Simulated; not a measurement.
# How long does B3LYP take for CH5Al2?

CH5Al2 has 8 atoms, and is taken here as neutral and with spin multiplicity 2. A run at the B3LYP-D4/def2-TZVPP level (185 basis functions) finished in 4.3 s, on 2 threads of an Arm Neoverse V2. Every run below took under a minute.

Neighbour distances: Al–C 1.94 Å, Al–H 1.59 Å, C–H 1.10 Å. Single points, run with an electronic-structure code. Settings: def2-TZVPP (185 functions); unrestricted. Hardware for each run: 2 threads of an Arm Neoverse V2.

| Method | Energy (hartree) | Wall time |
| --- | --- | --- |
| PBE-D4 | −525.57007 | 3.2 s |
| r²SCAN-D4 | −525.82992 | 8.0 s |
| B3LYP-D4 | −525.97479 | 4.3 s |
| PBE0-D4 | −525.62826 | 4.3 s |
| ωB97M-V | −525.84251 | 15 s |

No ratio to PBE-D4 is drawn for the higher levels, because of searches for a lower state.

The B3LYP-D4 run was launched with `dft run in.yaml --threads 2 --pin off --events-out ev --progress --plain --max-ram 4352MiB`.

Each time is the wall time of a single run on a shared host, where other jobs can slow it. The program was a development build of December 2026, and later builds may differ in speed. Unless noted, its times include a search for a lower state from other starts. Results belong to these settings; their convergence is not shown here.
